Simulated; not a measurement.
# What HF and r²SCAN cost for SnSiNH4

SnSiNH4 (SMILES [NH]1[SiH2][SnH]1) has 7 atoms, and is taken here as neutral and with spin multiplicity 2. A run at the r²SCAN-D4/def2-SVP level (78 basis functions) took 4.8 s, on 1 thread of an AMD EPYC 7R43 (Zen 3). Every run below took under ten seconds.

Neighbour distances include: Sn–Si 2.73 Å, Sn–N 2.27 Å, Si–N 1.68 Å, Sn–H 1.82 Å. Single points, computed with an electronic-structure code. Settings: unrestricted. Hardware for each run: 1 thread of an AMD EPYC 7R43 (Zen 3).

| Method | Basis | Energy (hartree) | Wall time | Notes |
| --- | --- | --- | --- | --- |
| r²SCAN-D4 | def2-SVP (78 functions) | −560.78520 | 4.8 s | no search from other starts; core potential |
| HF | STO-3G (45 functions) | −6304.85580 | 2.5 s |  |

No cost ratio is given, since the runs differ in settings.

The r²SCAN-D4/def2-SVP run was launched with `dft run input.yaml --threads 1 --pin off --max-ram 2610MiB --events-out events.jsonl --progress --plain --runs-dir runs`.

Each time is the wall time of a single run on a shared host, where other jobs can slow it. The program was a development build of December 2026, and later builds may differ in speed. Unless noted, its times include a search for a lower state from other starts. Results belong to these settings; their convergence is not shown here.
